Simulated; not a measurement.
# How long does CCSD(T) take for CH3AlFSi?

CH3AlFSi has 7 atoms, and is taken here with a charge of +1 and with spin multiplicity 1. A run at the CCSD(T)/def2-TZVP level (154 basis functions) needed 14 s, on 1 thread of an Intel Xeon 6975P-C (Granite Rapids). Every run below took under a minute.

Neighbour distances include: Al–Si 2.80 Å, Si–F 1.91 Å, Al–F 1.83 Å, Si–C 1.87 Å. Single points, computed with an electronic-structure code. Hardware for each run: 1 thread of an Intel Xeon 6975P-C (Granite Rapids).
- PBE0 (def2-TZVPD, 190 functions; also forces): 5.4 s; energy −671.12674 hartree, HOMO–LUMO gap 4.63 eV
- CCSD(T) (def2-TZVP, 154 functions; 12 frozen orbitals): 14 s; energy −670.38092 hartree, correlation energy −0.61933 hartree

No ratio is drawn from the two times, since the runs differ in settings.

The CCSD(T)/def2-TZVP run was launched with `dft run input.yaml --threads 1 --pin off --max-ram 2610MiB --events-out events.jsonl --progress --plain --runs-dir runs`.

Each time is the wall time of a single run on a host shared with other jobs, which makes it rough. The times of the program are those of a development build of December 2026. Unless noted, its times include a search for a lower state from other starts. Results belong to these settings; their convergence is not shown here.
